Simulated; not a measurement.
# C6H16F2HfN2: results and run times by method

C6H16F2HfN2 has 27 atoms, and is taken here as neutral and with spin multiplicity 1. A run at the CCSD(T)/def2-TZVPP level (590 basis functions) took 88 s, on one NVIDIA H100 GPU and 11 threads of an AMD EPYC 7R13 (Zen 3). Every run below took under five minutes.

Neighbour distances include: Hf–F 1.93 Å, Hf–N 2.02 to 2.03 Å, Hf–C 2.91 to 3.11 Å, C–N 1.44 to 1.45 Å. Single points, computed with an electronic-structure code. Settings: core potential. Hardware for each run: one NVIDIA H100 GPU and 11 threads of an AMD EPYC 7R13 (Zen 3).

| Method | Basis | Energy (hartree) | Correlation energy (hartree) | HOMO–LUMO gap (eV) | Dipole (D) | Wall time | Notes |
| --- | --- | --- | --- | --- | --- | --- | --- |
| BLYP-D4 | def2-TZVPP (590 functions) | −595.78495 | – | 4.46 | – | 3.7 s |  |
| revPBE-D4 | def2-TZVPP (590 functions) | −595.88408 | – | 4.51 | – | 3.3 s |  |
| B97M-V | def2-TZVPP (590 functions) | −595.87829 | – | 4.98 | – | 3.7 s |  |
| r²SCAN-D4 | def2-TZVPP (590 functions) | −595.69174 | – | 4.93 | 2.76 | 3.8 s | also forces |
| HSE06-D4 | def2-TZVPP (590 functions) | −595.31207 | – | 5.85 | – | 3.2 s |  |
| PBE0-D4 | def2-TZVPP (590 functions) | −595.34350 | – | 6.61 | – | 2.5 s |  |
| r²SCAN0-D4 | def2-TZVPP (590 functions) | −595.58457 | – | 6.99 | – | 3.5 s |  |
| PBE-QIDH | def2-TZVPP (590 functions) | −595.17975 | – | – | – | 4.4 s | 10 frozen orbitals |
| MP2 | def2-QZVPP (1131 functions) | −594.76825 | −2.50603 | – | – | 7.5 s | 10 frozen orbitals |
| RPA@PBE | def2-TZVPP (590 functions) | −595.76930 | −3.67490 | – | – | 7.0 s | 10 frozen orbitals |
| CCSD(T) | def2-TZVPP (590 functions) | −594.71003 | −2.47370 | – | – | 88 s | 10 frozen orbitals |

No ratio to BLYP-D4/def2-TZVPP is drawn for the higher levels, because of different settings or a GPU on a shared host.

The CCSD(T)/def2-TZVPP run was launched with `dft run in.yaml --threads 11 --pin off --events-out ev --progress --plain --max-ram 174080MiB --backend cuda --devices 0, --max-vram 75GiB`.

Each time is the wall time of a single run on a host shared with other jobs, which makes it rough. The program was a development build of December 2026, and later builds may differ in speed. Unless noted, its times include a search for a lower state from other starts. Results belong to these settings; their convergence is not shown here.
